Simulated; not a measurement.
How long does CCSD(T) take for C7H14O?

C7H14O (SMILES CCC(C)(C)C(C)=O) has 22 atoms, and is taken here as neutral and with spin multiplicity 1. A run at the CCSD(T)/def2-TZVPP level (444 basis functions) took 42 s, on one NVIDIA H100 GPU and 2 threads of an AMD EPYC 7R13 (Zen 3). Every run below took under a minute.

Neighbour distances: C–O 1.21 Å, C–C 1.51 to 1.53 Å, C–H 1.09 to 1.10 Å. Single points, run with an electronic-structure code. Hardware for each run: one NVIDIA H100 GPU and 2 threads of an AMD EPYC 7R13 (Zen 3).

Method     Basis                       Energy (hartree)  Correlation energy (hartree)  HOMO–LUMO gap (eV)  Dipole (D)  Wall time  Notes
LDA        def2-TZVPP (444 functions)  −347.39863        –                             3.88                –           7.5 s
BLYP-D4    def2-TZVPP (444 functions)  −350.40324        –                             4.01                –           4.2 s
B97M-V     def2-TZVPP (444 functions)  −350.53223        –                             4.78                –           9.5 s
r²SCAN-D4  def2-TZVPP (444 functions)  −350.33623        –                             4.49                2.67        8.0 s      also forces
HSE06-D4   def2-TZVPP (444 functions)  −350.11193        –                             5.90                –           7.0 s
LC-ωPBE    def2-TZVPP (444 functions)  −350.32611        –                             11.90               –           9.0 s
PBE0-D4    def2-TZVPP (444 functions)  −350.13413        –                             6.69                –           4.3 s
B2PLYP     def2-TZVPP (444 functions)  −350.22586        –                             –                   –           7.5 s      8 frozen orbitals
MP2        def2-QZVPP (876 functions)  −349.78472        −1.54059                      –                   –           17 s       8 frozen orbitals
RPA@PBE    def2-TZVPP (444 functions)  −350.52705        −2.37955                      –                   –           6.0 s      8 frozen orbitals
CCSD(T)    def2-TZVPP (444 functions)  −349.80594        −1.57783                      –                   –           42 s       8 frozen orbitals

No ratio to LDA/def2-TZVPP is drawn for the higher levels, because of different settings or a GPU on a shared host.

The CCSD(T)/def2-TZVPP run was launched with:
    dft run in.yaml --threads 2 --pin off --events-out ev --progress --plain --max-ram 32768MiB --backend cuda --devices 0, --max-vram 18GiB

Each time is the wall time of a single run on a shared host, where other jobs can slow it. Other jobs may have used the GPU too. The program was a development build of December 2026, and later builds may differ in speed. Unless noted, its times include a search for a lower state from other starts. Results belong to these settings; their convergence is not shown here.
